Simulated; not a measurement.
# Timings for Hf2CH: PBE, B3LYP and more

The system is a crystal of composition Hf2CH. A run at the B3LYP level (4 atoms, 6×6×6 k mesh) took 49 s, on 4 threads of an Arm Neoverse V2.

Cell: 4 atoms, space group R-3m, edges of 5.526 Å, angles of 34.6°, 12.15 Å³ per atom. Single points with forces, stress and populations, computed with an electronic-structure code. Settings: plane waves to 420 eV with PAW; a 6×6×6 k mesh; no spin polarisation. Hardware for each run: 4 threads of an Arm Neoverse V2.
- PBE (also fields on a grid): 1.1 s; no gap, pressure 2.3 GPa, largest force 0.024 eV/Å
- HF (also DOS): 70 s; no gap, pressure 13.6 GPa, largest force 0.438 eV/Å
- B3LYP (also DOS and fields on a grid): 49 s; no gap, pressure 5.0 GPa, largest force 0.140 eV/Å
- LC-ωPBE (also DOS): 74 s; no gap, pressure −3.3 GPa, largest force 0.664 eV/Å

No ratio to PBE is drawn for B3LYP or LC-ωPBE, since the runs differ in settings.

Starting cell: 4 atoms, space group R-3m, edges of 5.516 Å, angles of 34.7°, 12.15 Å³ per atom. Relaxations of cell and atoms, run with an electronic-structure code. Settings: an 18×18×18 k mesh; no spin polarisation.
- PBE-D3(BJ) (plane waves to 420 eV with PAW; also fields on a grid): 3.7 min on 1 thread of an Intel Xeon 6975P-C (Granite Rapids); relaxed volume 12.01 Å³/atom, no gap
- r²SCAN (plane waves to 500 eV with PAW): 17 min on 1 thread of an Arm Neoverse N1; relaxed volume 12.21 Å³/atom, no gap

No ratio is drawn from the two times, since the runs differ in hardware and settings.

The B3LYP run was launched with `dft run input.yaml --threads 4 --pin off --max-ram 8192MiB --backend cpu --events-out ev --progress --plain --runs-dir out`.

Times are wall-clock times, each measured once on a shared host, where other jobs can slow it. The program was a development build of December 2026, and later builds may differ in speed. Results belong to these settings; their convergence is not shown here.
